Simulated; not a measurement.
# How long does CCSD(T) take for C2H5LiSi?

C2H5LiSi has 9 atoms, and is taken here as neutral and with spin multiplicity 1. A run at the CCSD(T)/def2-TZVPP level (193 basis functions) finished in 53 s, on 2 threads of an Arm Neoverse V1. Every run below took under a minute.

Neighbour distances include: Si–C 1.78 Å, Li–Si 2.41 Å, C–C 1.51 Å, Li–C 2.05 to 2.18 Å. Single points, computed with an electronic-structure code. Settings: def2-TZVPP (193 functions). Each one ran with 2 threads of an Arm Neoverse V1.

| Method | Energy (hartree) | Correlation energy (hartree) | HOMO–LUMO gap (eV) | Wall time | Notes |
| --- | --- | --- | --- | --- | --- |
| PBE-D4 | −375.94751 | – | – | 2.7 s |  |
| r²SCAN-D4 | −376.14288 | – | – | 5.5 s |  |
| B3LYP-D4 | −376.26918 | – | – | 3.2 s |  |
| PBE0-D4 | −375.98836 | – | 4.42 | 3.4 s |  |
| ωB97M-V | −376.14961 | – | – | 12 s |  |
| CCSD(T) | −375.58377 | −0.57856 | – | 53 s | 7 frozen orbitals |

At the same numerical settings on the same kind of machine, r²SCAN-D4 took about 2.0 times as long as PBE-D4, ωB97M-V about 4.2 times and CCSD(T) about 19 times.

The CCSD(T) run was launched with `dft run in.yaml --threads 2 --pin off --events-out ev --progress --plain --max-ram 4352MiB`.

Each time is the wall time of a single run on a shared host, where other jobs can slow it. The program was a development build of December 2026, and later builds may differ in speed. Unless noted, its times include a search for a lower state from other starts. Results belong to these settings; their convergence is not shown here.
